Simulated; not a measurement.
# The cost of calculations on Y2Br3

The system is a crystal of composition Y2Br3. A relaxation of cell and atoms at the r²SCAN level (10 atoms, 8×8×4 k mesh) finished in 3.6 min, on 4 threads of an Arm Neoverse V1. Every run below took under five minutes.

Starting cell: 10 atoms, space group C2/m, edges of 8.593, 8.593 and 10.850 Å, angles of 119.6°, 119.6° and 26.4°, 30.73 Å³ per atom. Relaxations of cell and atoms, run with an electronic-structure code. Settings: an 8×8×4 k mesh; no spin polarisation.

| Method | Basis | Relaxed volume (Å³/atom) | Gap (eV) | Wall time | Hardware |
| --- | --- | --- | --- | --- | --- |
| PBE | PAW, 420 eV | 33.97 | 0.68 | 2.2 min | 4 threads, Arm Neoverse V2 |
| r²SCAN | PAW, 500 eV | 30.89 | 0.87 | 3.6 min | 4 threads, Arm Neoverse V1 |

No ratio is drawn from the two times, since the runs differ in hardware and settings.

The r²SCAN run was launched with `dft run input.yaml --threads 4 --pin off --max-ram 8192MiB --backend cpu --events-out ev --progress --plain --runs-dir out`.

Each time is the wall time of a single run on a shared host, where other jobs can slow it. The times of the program are those of a development build of December 2026. Gaps are read on the k mesh, which can miss the band edges. Results belong to these settings; their convergence is not shown here.
